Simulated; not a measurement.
# What PBE and r²SCAN cost for Sc2TiN3

The system is a crystal of composition Sc2TiN3. A run at the r²SCAN level (6 atoms, 12×12×4 k mesh) took 8.2 s, on 1 thread of an Intel Xeon 6975P-C (Granite Rapids). Every run below took under a minute.

Cell: 6 atoms, space group P-3m1, edges of 3.114, 3.114 and 7.671 Å, angles of 90°, 90° and 120°, 10.73 Å³ per atom. Single points with forces and stress, run with an electronic-structure code. Settings: a 12×12×4 k mesh; no spin polarisation. Each one ran with 1 thread of an Intel Xeon 6975P-C (Granite Rapids).

| Method | Basis | Gap (eV) | Pressure (GPa) | Largest force (eV/Å) | Wall time | Notes |
| --- | --- | --- | --- | --- | --- | --- |
| PBE | PAW, 420 eV | none | 0.0 | 0.001 | 53 s | also bands on a path, DOS, Bader charges, populations and fields on a grid |
| r²SCAN | PAW, 500 eV | none | −2.3 | 0.015 | 8.2 s |  |

No ratio is drawn from the two times, since the runs differ in settings.

The r²SCAN run was launched with `dft run input.yaml --threads 1 --pin off --max-ram 2560MiB --backend cpu --events-out ev --progress --plain --runs-dir out`.

Times are wall-clock times, each measured once on a host shared with other jobs, which makes it rough. The times of the program are those of a development build of December 2026. Results belong to these settings; their convergence is not shown here.
